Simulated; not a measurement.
# C3H4Mg: results and run times by method

C3H4Mg has 8 atoms, and is taken here as neutral and with spin multiplicity 1. A geometry optimisation at the PBE0-D4/def2-TZVP level (149 basis functions) needed 45 s, on 2 threads of an AMD EPYC 9B14. Every run below took under a minute.

Neighbour distances: Mg–C 2.12 to 2.47 Å, C–C 1.21 to 1.43 Å, Mg–H 1.64 Å, C–H 1.05 to 1.09 Å. Single points, computed with an electronic-structure code. Each one ran with 2 threads of an Intel Xeon at 2.5 GHz (Skylake/Cascade Lake).
- r²SCAN-D4 (def2-SVP, 80 functions; no search from other starts): 2.5 s; energy −316.43981 hartree, HOMO–LUMO gap 4.01 eV
- HF (STO-3G, 28 functions): 0.26 s; energy −311.52909 hartree

No ratio is drawn from the two times, since the runs differ in settings.

Neighbour distances at the start: Mg–C 2.12 to 2.47 Å, C–C 1.21 to 1.43 Å, Mg–H 1.64 Å, C–H 1.05 to 1.09 Å. Geometry optimisation, run with an electronic-structure code. Settings: def2-TZVP (149 functions). PBE0-D4 took 45 s on 2 threads of an AMD EPYC 9B14. Result: energy −316.51355 hartree, dipole 0.99 D.

The PBE0-D4/def2-TZVP run was launched with `dft run in.yaml --threads 2 --pin off --events-out ev --progress --plain --max-ram 4352MiB`.

Each time is the wall time of a single run on a host shared with other jobs, which makes it rough. The program was a development build of December 2026, and later builds may differ in speed. Unless noted, its times include a search for a lower state from other starts. Results belong to these settings; their convergence is not shown here.
